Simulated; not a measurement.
# What HF and r²SCAN cost for C4H7F3Si

C4H7F3Si (SMILES CC([SiH3])=CC(F)(F)F) has 15 atoms, and is taken here as neutral and with spin multiplicity 1. A run at the r²SCAN-D4/def2-SVP level (151 basis functions) finished in 2.5 s, on 4 threads of an Arm Neoverse V1.

Neighbour distances include: Si–C 1.91 Å, C–F 1.34 to 1.35 Å, C–C 1.33 to 1.49 Å, Si–H 1.46 to 1.47 Å. Single points, run with an electronic-structure code. Each one ran with 4 threads of an Arm Neoverse V1.

| Method | Basis | Energy (hartree) | Wall time | Notes |
| --- | --- | --- | --- | --- |
| r²SCAN-D4 | def2-SVP (151 functions) | −744.96426 | 2.5 s | no search from other starts |
| HF | STO-3G (51 functions) | −733.40266 | 0.22 s |  |

No cost ratio is given, since the runs differ in settings.

The r²SCAN-D4/def2-SVP run was launched with `dft run input.yaml --threads 4 --pin off --max-ram 7830MiB --events-out events.jsonl --progress --plain --runs-dir runs`.

Each time is the wall time of a single run on a host shared with other jobs, which makes it rough. The program was a development build of December 2026, and later builds may differ in speed. Unless noted, its times include a search for a lower state from other starts. The results hold for the settings shown, and need not be converged.
